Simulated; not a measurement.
# Timings for Hf3N4: PBE, HSE06 and more

The system is a crystal of composition Hf3N4. A run at the HSE06 level (14 atoms, 4×4×4 k mesh) needed 2.2 min, on one NVIDIA H100 GPU and 2 threads of an AMD EPYC 7R13 (Zen 3). Every run below took under five minutes.

Cell: 14 atoms, space group Fd-3m, edges of 6.394 Å, angles of 60°, 13.20 Å³ per atom. Single points with forces, stress and bands on a path, run with an electronic-structure code. Settings: no spin polarisation. Hardware for each run: one NVIDIA H100 GPU and 2 threads of an AMD EPYC 7R13 (Zen 3).
- PBE (plane waves to 420 eV with PAW; 6×6×6 mesh): 11 s; gap 0.90 eV, pressure 3.4 GPa, largest force 0.058 eV/Å
- r²SCAN (plane waves to 500 eV with PAW; 6×6×6 mesh): 4.3 s; gap 1.29 eV, pressure 0.0 GPa, largest force 0.000 eV/Å
- HSE06 (plane waves to 420 eV with PAW; 4×4×4 mesh; also fields on a grid): 2.2 min; gap 1.93 eV, pressure 0.1 GPa, largest force 0.022 eV/Å
- PBE0 (plane waves to 420 eV with PAW; 4×4×4 mesh): 2.3 min; gap 2.62 eV, pressure 0.2 GPa, largest force 0.018 eV/Å

No ratio to PBE is drawn for r²SCAN, HSE06 or PBE0, since the runs differ in settings.

Starting cell: 14 atoms, space group Fd-3m, edges of 6.376 Å, angles of 60°, 13.09 Å³ per atom. Relaxations of cell and atoms, run with an electronic-structure code. Further output: fields on a grid. Settings: a 6×6×6 k mesh; no spin polarisation.
- PBE (plane waves to 420 eV with PAW (an earlier set)): 29 s on 8 threads of an Intel Xeon 6975P-C (Granite Rapids); relaxed volume 13.41 Å³/atom, gap 0.92 eV
- r²SCAN (plane waves to 500 eV with PAW (an earlier set)): 12 s on 8 threads of an AMD EPYC 9R45 (Zen 5); relaxed volume 13.21 Å³/atom, gap 1.29 eV

No ratio is drawn from the two times, since the runs differ in hardware and settings.

The r²SCAN (relaxation) run was launched with `dft run input.yaml --threads 8 --pin off --max-ram 22528MiB --backend cpu --events-out ev --progress --plain --runs-dir out`.

Each time is the wall time of a single run on a host shared with other jobs, which makes it rough. Other jobs may have used the GPU too. The program was a development build of December 2026, and later builds may differ in speed. Gaps are read on the k mesh, which can miss the band edges. Results belong to these settings; their convergence is not shown here.
